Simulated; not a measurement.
# Si2N2H6F2: results and run times by method

Si2N2H6F2 (SMILES N[SiH2][Si](N)(F)F) has 12 atoms, and is taken here as neutral and with spin multiplicity 1. A run at the CCSD(T)/def2-TZVPP level (292 basis functions) needed 5.5 s, on one NVIDIA H100 GPU and 2 threads of an AMD EPYC 7R13 (Zen 3). Every run below took under ten seconds.

Neighbour distances include: Si–Si 2.34 Å, Si–F 1.59 to 1.60 Å, Si–N 1.69 to 1.72 Å, Si–H 1.49 to 1.50 Å. Single points, computed with an electronic-structure code. Hardware for each run: one NVIDIA H100 GPU and 2 threads of an AMD EPYC 7R13 (Zen 3).

| Method | Basis | Energy (hartree) | Correlation energy (hartree) | HOMO–LUMO gap (eV) | Dipole (D) | Wall time | Notes |
| --- | --- | --- | --- | --- | --- | --- | --- |
| PBE-D4 | def2-TZVPP (292 functions) | −891.53124 | – | 5.11 | 2.14 | 3.3 s | also forces |
| r²SCAN-D4 | def2-TZVPP (292 functions) | −891.96040 | – | 5.78 | 2.20 | 4.9 s | also forces |
| PBE0-D4 | def2-TZVPP (292 functions) | −891.59620 | – | 7.35 | – | 6.0 s |  |
| ωB97M-V | def2-TZVPP (292 functions) | −892.01908 | – | 11.28 | 2.25 | 6.5 s | also forces |
| ωB97X-V | def2-TZVPP (292 functions) | −891.95797 | – | 11.77 | – | 4.4 s |  |
| B2PLYP | def2-TZVPP (292 functions) | −891.72292 | – | – | – | 4.4 s | 14 frozen orbitals |
| MP2 | def2-QZVPP (548 functions) | −890.80857 | −1.26221 | – | – | 6.0 s | 14 frozen orbitals |
| CCSD(T) | def2-TZVPP (292 functions) | −890.75240 | −1.24020 | – | – | 5.5 s | 14 frozen orbitals |

No ratio to PBE-D4/def2-TZVPP is drawn for the higher levels, because of different settings or a GPU on a shared host.

The CCSD(T)/def2-TZVPP run was launched with `dft run in.yaml --threads 2 --pin off --events-out ev --progress --plain --max-ram 20480MiB --backend cuda --devices 0, --max-vram 18GiB`.

Times are wall-clock times, each measured once on a host shared with other jobs, which makes it rough. Other jobs may have used the GPU too. The times of the program are those of a development build of December 2026. Unless noted, its times include a search for a lower state from other starts. Results belong to these settings; their convergence is not shown here.
